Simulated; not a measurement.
The cost of calculations on SO2F

SO2F (SMILES O=S=O.[F-]) has 4 atoms, and is taken here with a charge of −1 and with spin multiplicity 1. A run at the CCSD(T)/def2-TZVPPD level (171 basis functions) needed 23 s, on 2 threads of an Arm Neoverse V1. Every run below took under a minute.

Neighbour distances: S–O 1.46 Å. No bond of normal length joins F and SO2, which come within 3.45 Å. Single points, run with an electronic-structure code. Settings: def2-TZVPPD (171 functions). Hardware for each run: 2 threads of an Arm Neoverse V1.

Method     Energy (hartree)  Correlation energy (hartree)  HOMO–LUMO gap (eV)  Wall time  Notes
PBE-D4     −648.24451        –                             –                   8.0 s
r²SCAN-D4  −648.49848        –                             –                   16 s
B3LYP-D4   −648.65435        –                             –                   3.6 s
PBE0-D4    −648.23493        –                             2.17                2.5 s
ωB97M-V    −648.54742        –                             –                   8.5 s
CCSD(T)    −647.75798        −0.98352                      –                   23 s       8 frozen orbitals

At the same numerical settings on the same kind of machine, r²SCAN-D4 took about 1.9 times as long as PBE-D4, ωB97M-V about 1.1 times and CCSD(T) about 2.9 times.

The CCSD(T) run was launched with:
    dft run in.yaml --threads 2 --pin off --events-out ev --progress --plain --max-ram 5222MiB

Times are wall-clock times, each measured once on a host shared with other jobs, which makes it rough. The times of the program are those of a development build of December 2026. Unless noted, its times include a search for a lower state from other starts. The results hold for the settings shown, and need not be converged.
